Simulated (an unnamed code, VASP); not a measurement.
# Ba3SbP3 at 2 levels of theory: results, times and hardware

The system is a crystal of composition Ba3SbP3. A relaxation of cell and atoms at the r²SCAN+rVV10 level (7 atoms, 4×4×4 k mesh) finished in 26 s in the unnamed code, on 4 threads of an Arm Neoverse V1.

Starting cell: 7 atoms, space group Pm-3m, edges of 6.526 Å, angles of 90°, 39.70 Å³ per atom. Relaxation of cell and atoms, computed with the unnamed code. Settings: plane waves to 500 eV with PAW; a 4×4×4 k mesh; no spin polarisation. r²SCAN+rVV10 took 26 s on 4 threads of an Arm Neoverse V1. Result: relaxed volume 41.48 Å³/atom, no gap.

The cell is the same as at the start above. Single point with fields on a grid, run with VASP 6.6.1. Settings: plane waves to 500 eV with PAW (Ba_sv, P, Sb); a 4×4×4 k mesh; no spin polarisation; PBEsol. Result: no gap, pressure 0.4 GPa.

The r²SCAN+rVV10 run was launched with `dft run input.yaml --threads 4 --pin off --max-ram 4608MiB --backend cpu --events-out ev --progress --plain --runs-dir out`.

Each time is the wall time of a single run on a host shared with other jobs, which makes it rough. The unnamed code was a development build of December 2026, and later builds may differ in speed. Results belong to these settings; their convergence is not shown here.
